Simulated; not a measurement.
# The cost of calculations on Hf3Si

Hf3Si has 4 atoms, and is taken here with a charge of +1 and with spin multiplicity 2. A run at the PBE0-D4/def2-TZVP level (157 basis functions) took 19 s, on 4 threads of an Arm Neoverse V2, building on an earlier run. Every run below took under a minute.

Neighbour distances: Hf–Hf 2.72 to 2.84 Å, Hf–Si 2.53 Å. Single points, run with an electronic-structure code. Settings: def2-TZVP (157 functions); unrestricted; no search from other starts; core potential; started from an earlier run. Each run used 4 threads of an Arm Neoverse V2.

| Method | Energy (hartree) | Wall time |
| --- | --- | --- |
| PBE-D4 | −433.06449 | 9.0 s |
| r²SCAN-D4 | −433.14401 | 42 s |
| PBE0-D4 | −432.95064 | 19 s |

No ratio to PBE-D4 is drawn for r²SCAN-D4 or PBE0-D4, because of a start from an earlier run. ⟨S²⟩ of the unrestricted determinant reaches 1.37, against 0.75 for a pure spin state.

The PBE0-D4 run was launched with `dft run in.yaml --threads 4 --pin off --events-out ev --progress --plain --max-ram 3916MiB`.

Each time is the wall time of a single run on a shared host, where other jobs can slow it. The program was a development build of December 2026, and later builds may differ in speed. Results belong to these settings; their convergence is not shown here.
